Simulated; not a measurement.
# CBF2 at 6 levels of theory: results, times and hardware

CBF2 has 4 atoms, and is taken here as neutral and with spin multiplicity 2. A run at the CCSD(T)/def2-TZVPP level (124 basis functions) needed 16 s, on 2 threads of an Arm Neoverse V2. Every run below took under a minute.

Neighbour distances: C–F 1.28 Å, B–F 1.29 Å, B–C 1.35 Å. Single points, computed with an electronic-structure code. Settings: def2-TZVPP (124 functions); unrestricted. Hardware for each run: 2 threads of an Arm Neoverse V2.
- PBE-D4: 4.5 s; energy −262.37989 hartree
- r²SCAN-D4: 9.5 s; energy −262.52993 hartree
- B3LYP-D4: 3.3 s; energy −262.65764 hartree
- PBE0-D4: 3.5 s; energy −262.37819 hartree
- ωB97M-V: 12 s; energy −262.58072 hartree
- CCSD(T) (4 frozen orbitals): 16 s; energy −262.19195 hartree, correlation energy −0.74510 hartree

No ratio to PBE-D4 is drawn for the higher levels, because of different settings or searches for a lower state.

The CCSD(T) run was launched with `dft run in.yaml --threads 2 --pin off --events-out ev --progress --plain --max-ram 4352MiB`.

Each time is the wall time of a single run on a shared host, where other jobs can slow it. The times of the program are those of a development build of December 2026. Unless noted, its times include a search for a lower state from other starts. Results belong to these settings; their convergence is not shown here.
